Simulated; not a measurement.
How long does PBE0 take for Si3Te6?

Si3Te6 has 9 atoms, and is taken here with a charge of −1 and with spin multiplicity 2. A run at the PBE0-D4/def2-SVP level (210 basis functions) took 30 s, on 4 threads of an Arm Neoverse V2. Every run below took under a minute.

Neighbour distances: Te–Te 2.97 to 3.20 Å, Si–Te 2.33 to 2.79 Å. Single points, run with an electronic-structure code. Settings: def2-SVP (210 functions); unrestricted; no search from other starts; core potential. Each one ran with 4 threads of an Arm Neoverse V2.

Method    Energy (hartree)  Wall time  Notes
PBE-D4    −2476.20623       15 s       started from an earlier run
BHLYP-D4  −2476.30339       29 s       started from an earlier run
PBE0-D4   −2476.37134       30 s

No ratio to PBE-D4 is drawn for BHLYP-D4 or PBE0-D4, because of different settings or a start from an earlier run.

The PBE0-D4 run was launched with:
    dft run in.yaml --threads 4 --pin off --events-out ev --progress --plain --max-ram 6963MiB

Each time is the wall time of a single run on a shared host, where other jobs can slow it. The times of the program are those of a development build of December 2026. The results hold for the settings shown, and need not be converged.
